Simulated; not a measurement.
# Timings for C3H6SeSi: r²SCAN, CCSD(T) and more

C3H6SeSi (SMILES C1=C[Se]C[SiH2]1) has 11 atoms, and is taken here as neutral and with spin multiplicity 1. A run at the CCSD(T)/def2-SVP level (122 basis functions) finished in 34 s, on 2 threads of an Intel Xeon at 2.7 GHz.

Neighbour distances include: C–Se 1.89 to 1.97 Å, Si–C 1.86 to 1.91 Å, C–C 1.35 Å, Si–H 1.50 Å. Single points, computed with an electronic-structure code. Hardware for each run: 2 threads of an Intel Xeon at 2.7 GHz.
- MP2 (def2-TZVPP, 267 functions; 17 frozen orbitals): 21 s; energy −2806.79266 hartree, correlation energy −0.88335 hartree
- CCSD(T) (def2-SVP, 122 functions; 17 frozen orbitals): 34 s; energy −2806.18263 hartree, correlation energy −0.80562 hartree

No ratio is drawn from the two times, since the runs differ in settings.

Another geometry was used too. Neighbour distances include: C–Se 1.88 to 1.97 Å, Si–C 1.87 to 1.92 Å, C–C 1.33 Å, Si–H 1.47 Å. Single point, run with an electronic-structure code. Settings: def2-SVP (122 functions); no search from other starts. r²SCAN-D4 took 2.5 s on 2 threads of an Intel Xeon at 2.7 GHz. Result: energy −2808.38389 hartree.

The CCSD(T)/def2-SVP run was launched with `dft run input.yaml --threads 2 --pin off --max-ram 4350MiB --events-out events.jsonl --progress --plain --runs-dir runs`.

Each time is the wall time of a single run on a shared host, where other jobs can slow it. The times of the program are those of a development build of December 2026. Unless noted, its times include a search for a lower state from other starts. The results hold for the settings shown, and need not be converged.
